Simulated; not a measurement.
# SiH2SeS: results and run times by method

SiH2SeS (SMILES [SiH]#[Se]S) has 5 atoms, and is taken here as neutral and with spin multiplicity 1. A run at the r²SCAN-D4/def2-SVP level (78 basis functions) needed 1.9 s, on 2 threads of an Intel Xeon at 2.5 GHz (Skylake/Cascade Lake). Every run below took under ten seconds.

Neighbour distances: Se–S 2.21 Å, Si–Se 2.29 Å, S–H 1.33 Å, Si–H 1.49 Å. Single points, run with an electronic-structure code. Hardware for each run: 2 threads of an Intel Xeon at 2.5 GHz (Skylake/Cascade Lake).
- r²SCAN-D4 (def2-SVP, 78 functions; no search from other starts): 1.9 s; energy −3089.85204 hartree
- HF (STO-3G, 38 functions): 0.39 s; energy −3053.47562 hartree

No cost ratio is given, since the runs differ in settings.

The r²SCAN-D4/def2-SVP run was launched with `dft run input.yaml --threads 2 --pin off --max-ram 4350MiB --events-out events.jsonl --progress --plain --runs-dir runs`.

Each time is the wall time of a single run on a shared host, where other jobs can slow it. The times of the program are those of a development build of December 2026. Unless noted, its times include a search for a lower state from other starts. The results hold for the settings shown, and need not be converged.
